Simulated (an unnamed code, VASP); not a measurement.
# The cost of calculations on Rb3NbO4

The system is a crystal of composition Rb3NbO4. A relaxation of cell and atoms at the r²SCAN+rVV10 level (8 atoms, 4×4×4 k mesh) took 48 s in the unnamed code, on 4 threads of an Arm Neoverse V1.

Starting cell: 8 atoms, space group P-43m, edges of 6.982 Å, angles of 90°, 42.54 Å³ per atom. Relaxation of cell and atoms, run with the unnamed code. Settings: plane waves to 500 eV with PAW; a 4×4×4 k mesh; no spin polarisation. r²SCAN+rVV10 took 48 s on 4 threads of an Arm Neoverse V1. Result: relaxed volume 43.20 Å³/atom, gap 3.74 eV.

The cell is the same as at the start above. Single point with forces and stress, computed with VASP 6.6.1. Settings: plane waves to 600 eV with PAW (Nb_sv, O, Rb_sv); a 4×4×4 k mesh; no spin polarisation; PBEsol. Result: gap 3.39 eV, pressure 0.0 GPa, largest force 0.023 eV/Å.

The r²SCAN+rVV10 run was launched with `dft run input.yaml --threads 4 --pin off --max-ram 4608MiB --backend cpu --events-out ev --progress --plain --runs-dir out`.

Times are wall-clock times, each measured once on a host shared with other jobs, which makes it rough. The unnamed code was a development build of December 2026, and later builds may differ in speed. Gaps are read on the k mesh, which can miss the band edges. The results hold for the settings shown, and need not be converged.
